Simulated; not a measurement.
# CH4AlIS at 2 levels of theory: results, times and hardware

CH4AlIS has 8 atoms, and is taken here with a charge of −1 and with spin multiplicity 2. A run at the PBE-QIDH/def2-TZVPP level (221 basis functions) needed 21 s, on 4 threads of an Intel Xeon Platinum 8488C (Sapphire Rapids).

Neighbour distances include: Al–I 2.49 Å, Al–S 2.48 Å, C–S 1.86 Å, Al–C 1.94 Å. Single point, run with an electronic-structure code. Settings: ANO-RCC-VTZP (222 functions); unrestricted. B3LYP took 40 s on 4 threads of an Intel Xeon Platinum 8488C (Sapphire Rapids). Result: energy −7798.52313 hartree.

Another geometry was used too. Neighbour distances include: Al–I 2.55 Å, Al–S 2.43 Å, C–S 2.01 Å, Al–C 1.88 Å. The geometry need not be a minimum. Single point with forces, run with an electronic-structure code. Settings: def2-TZVPP (221 functions); unrestricted; core potential. PBE-QIDH (15 frozen orbitals) took 21 s on 4 threads of an Intel Xeon Platinum 8488C (Sapphire Rapids). Result: energy −978.26025 hartree.

The PBE-QIDH/def2-TZVPP run was launched with `dft run in.yaml --threads 4 --pin off --events-out ev --progress --plain --max-ram 10444MiB`.

Times are wall-clock times, each measured once on a shared host, where other jobs can slow it. The times of the program are those of a development build of December 2026. Unless noted, its times include a search for a lower state from other starts. Results belong to these settings; their convergence is not shown here.
